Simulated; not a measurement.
# Timings for Cd2O2: PBE, PBE0 and more

Cd2O2 has 4 atoms, and is taken here with a charge of +1 and with spin multiplicity 2. A run at the PBE0-D4/def2-TZVP level (142 basis functions) took 8.0 s, on 4 threads of an Arm Neoverse V1, building on an earlier run. Every run below took under a minute.

Neighbour distances: Cd–Cd 2.71 Å, Cd–O 2.10 Å. Single points, computed with an electronic-structure code. Settings: def2-TZVP (142 functions); unrestricted; no search from other starts; core potential; started from an earlier run. Each run used 4 threads of an Arm Neoverse V1.

| Method | Energy (hartree) | Wall time |
| --- | --- | --- |
| PBE-D4 | −485.50487 | 7.5 s |
| r²SCAN-D4 | −485.68773 | 17 s |
| PBE0-D4 | −485.46356 | 8.0 s |

No ratio to PBE-D4 is drawn for r²SCAN-D4 or PBE0-D4, because of a start from an earlier run.

The PBE0-D4 run was launched with `dft run in.yaml --threads 4 --pin off --events-out ev --progress --plain --max-ram 3916MiB`.

Times are wall-clock times, each measured once on a shared host, where other jobs can slow it. The program was a development build of December 2026, and later builds may differ in speed. Results belong to these settings; their convergence is not shown here.
